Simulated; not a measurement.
# Timings for C2H5GeLiO: HF and r²SCAN

C2H5GeLiO has 10 atoms, and is taken here as neutral and with spin multiplicity 1. A run at the r²SCAN-D4/def2-SVP level (108 basis functions) took 2.5 s, on 2 threads of an Arm Neoverse V1. Every run below took under ten seconds.

Neighbour distances include: Ge–O 1.86 Å, Ge–C 1.92 Å, Li–Ge 2.70 Å, C–O 1.38 Å. No bond of normal length joins C2H3GeLiO, H and H, which come within 0.80 Å. Single points, computed with an electronic-structure code. Each one ran with 2 threads of an Arm Neoverse V1.
- r²SCAN-D4 (def2-SVP, 108 functions; no search from other starts): 2.5 s; energy −2238.39417 hartree
- HF (STO-3G, 43 functions): 0.24 s; energy −2210.53573 hartree

No ratio is drawn from the two times, since the runs differ in settings.

The r²SCAN-D4/def2-SVP run was launched with `dft run input.yaml --threads 2 --pin off --max-ram 4350MiB --events-out events.jsonl --progress --plain --runs-dir runs`.

Each time is the wall time of a single run on a shared host, where other jobs can slow it. The times of the program are those of a development build of December 2026. Unless noted, its times include a search for a lower state from other starts. The results hold for the settings shown, and need not be converged.
